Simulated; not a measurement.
# How long does CCSD(T) take for CH4BN?

CH4BN has 7 atoms, and is taken here as neutral and with spin multiplicity 1. A run at the CCSD(T)/def2-TZVPP level (149 basis functions) took 18 s, on 2 threads of an Arm Neoverse V1. Every run below took under a minute.

Neighbour distances include: C–N 1.33 Å, B–N 1.41 Å, N–H 1.02 Å, C–H 1.08 Å. Single points, run with an electronic-structure code. Settings: def2-TZVPP (149 functions). Each run used 2 threads of an Arm Neoverse V1.
- PBE-D4: 1.6 s; energy −119.87829 hartree
- r²SCAN-D4: 2.8 s; energy −119.96059 hartree
- B3LYP-D4: 1.7 s; energy −120.05110 hartree
- PBE0-D4: 1.7 s; energy −119.88146 hartree, HOMO–LUMO gap 3.15 eV
- ωB97M-V: 6.0 s; energy −119.96643 hartree
- CCSD(T) (3 frozen orbitals): 18 s; energy −119.76619 hartree, correlation energy −0.54017 hartree

On like hardware and at like settings, r²SCAN-D4 took about 1.8 times as long as PBE-D4, ωB97M-V about 3.7 times and CCSD(T) about 11 times.

The CCSD(T) run was launched with `dft run in.yaml --threads 2 --pin off --events-out ev --progress --plain --max-ram 4352MiB`.

Times are wall-clock times, each measured once on a shared host, where other jobs can slow it. The program was a development build of December 2026, and later builds may differ in speed. Unless noted, its times include a search for a lower state from other starts. Results belong to these settings; their convergence is not shown here.
